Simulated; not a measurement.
# How long does CCSD(T) take for C2H8AlGa?

C2H8AlGa (SMILES C[CH]([AlH2])[GaH2]) has 12 atoms, and is taken here as neutral and with spin multiplicity 1. A run at the CCSD(T)/def2-TZVPP level (264 basis functions) took 2.9 min, on 4 threads of an Arm Neoverse V2. Every run below took under five minutes.

Neighbour distances include: Ga–C 1.97 Å, Al–C 1.95 Å, C–C 1.53 Å, Ga–H 1.57 Å. Single points, computed with an electronic-structure code. Each one ran with 4 threads of an Arm Neoverse V2.

| Method | Basis | Energy (hartree) | Correlation energy (hartree) | HOMO–LUMO gap (eV) | Dipole (D) | Wall time | Notes |
| --- | --- | --- | --- | --- | --- | --- | --- |
| LDA | def2-TZVPP (264 functions) | −2243.42838 | – | 3.28 | – | 1.4 s |  |
| BLYP-D4 | def2-TZVPP (264 functions) | −2248.34051 | – | 3.37 | – | 2.3 s |  |
| B97M-V | def2-TZVPP (264 functions) | −2247.89164 | – | 3.76 | – | 12 s |  |
| r²SCAN-D4 | def2-TZVPP (264 functions) | −2248.21613 | – | 3.87 | 1.13 | 6.0 s | also forces |
| BHLYP-D4 | def2-TZVPP (264 functions) | −2248.24001 | – | 7.06 | – | 3.6 s |  |
| HSE06-D4 | def2-TZVPP (264 functions) | −2247.82772 | – | 4.53 | – | 4.0 s |  |
| PBE0-D4 | def2-TZVPP (264 functions) | −2247.84063 | – | 5.29 | – | 3.6 s |  |
| PBE-QIDH | def2-TZVPP (264 functions) | −2247.39831 | – | – | – | 6.5 s | 16 frozen orbitals |
| MP2 | def2-QZVPP (513 functions) | −2246.55877 | −0.94938 | – | – | 31 s | 16 frozen orbitals |
| RPA@PBE | def2-TZVPP (264 functions) | −2246.65589 | −1.16183 | – | – | 6.0 s | 16 frozen orbitals |
| CCSD(T) | def2-TZVPP (264 functions) | −2246.30134 | −0.74349 | – | – | 2.9 min | 16 frozen orbitals |

With matching settings and hardware, PBE-QIDH/def2-TZVPP took about 4.7 times as long as LDA/def2-TZVPP, RPA@PBE/def2-TZVPP about 4.3 times and CCSD(T)/def2-TZVPP about 130 times. No ratio to LDA/def2-TZVPP is drawn for r²SCAN-D4/def2-TZVPP or MP2/def2-QZVPP, since the runs differ in settings.

The CCSD(T)/def2-TZVPP run was launched with `dft run in.yaml --threads 4 --pin off --events-out ev --progress --plain --max-ram 10444MiB`.

Times are wall-clock times, each measured once on a shared host, where other jobs can slow it. The program was a development build of December 2026, and later builds may differ in speed. Unless noted, its times include a search for a lower state from other starts. Results belong to these settings; their convergence is not shown here.
